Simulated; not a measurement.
# NaBH2S at 6 levels of theory: results, times and hardware

NaBH2S has 5 atoms, and is taken here as neutral and with spin multiplicity 1. A run at the CCSD(T)/def2-TZVPP level (133 basis functions) took 11 s, on 2 threads of an Arm Neoverse V2.

Neighbour distances include: Na–S 2.51 Å, B–S 1.75 Å, Na–B 2.64 Å, Na–H 2.22 Å. Single points, run with an electronic-structure code. Settings: def2-TZVPP (133 functions). Each one ran with 2 threads of an Arm Neoverse V2.

| Method | Energy (hartree) | Correlation energy (hartree) | HOMO–LUMO gap (eV) | Wall time | Notes |
| --- | --- | --- | --- | --- | --- |
| PBE-D4 | −586.27629 | – | – | 1.2 s |  |
| r²SCAN-D4 | −586.53490 | – | – | 3.0 s |  |
| B3LYP-D4 | −586.65224 | – | – | 1.7 s |  |
| PBE0-D4 | −586.33149 | – | 4.06 | 1.5 s |  |
| ωB97M-V | −586.55409 | – | – | 6.5 s |  |
| CCSD(T) | −585.81404 | −0.50853 | – | 11 s | 7 frozen orbitals |

On like hardware and at like settings, r²SCAN-D4 took about 2.5 times as long as PBE-D4, ωB97M-V about 5.4 times and CCSD(T) about 9.2 times.

The CCSD(T) run was launched with `dft run in.yaml --threads 2 --pin off --events-out ev --progress --plain --max-ram 4352MiB`.

Times are wall-clock times, each measured once on a shared host, where other jobs can slow it. The times of the program are those of a development build of December 2026. Unless noted, its times include a search for a lower state from other starts. Results belong to these settings; their convergence is not shown here.
